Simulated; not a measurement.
# Timings for C7H7Br: HF and r²SCAN

C7H7Br (SMILES C#CC=C(Br)C=CC) has 15 atoms, and is taken here as neutral and with spin multiplicity 1. A run at the r²SCAN-D4/def2-SVP level (165 basis functions) finished in 2.8 s, on 4 threads of an Arm Neoverse V1. Every run below took under ten seconds.

Neighbour distances: C–Br 1.91 Å, C–C 1.20 to 1.49 Å, C–H 1.05 to 1.09 Å. Single points, computed with an electronic-structure code. Each run used 4 threads of an Arm Neoverse V1.

| Method | Basis | Energy (hartree) | Wall time | Notes |
| --- | --- | --- | --- | --- |
| r²SCAN-D4 | def2-SVP (165 functions) | −2844.32790 | 2.8 s | no search from other starts |
| HF | STO-3G (60 functions) | −2810.42558 | 0.34 s |  |

No cost ratio is given, since the runs differ in settings.

The r²SCAN-D4/def2-SVP run was launched with `dft run input.yaml --threads 4 --pin off --max-ram 7830MiB --events-out events.jsonl --progress --plain --runs-dir runs`.

Each time is the wall time of a single run on a shared host, where other jobs can slow it. The program was a development build of December 2026, and later builds may differ in speed. Unless noted, its times include a search for a lower state from other starts. Results belong to these settings; their convergence is not shown here.
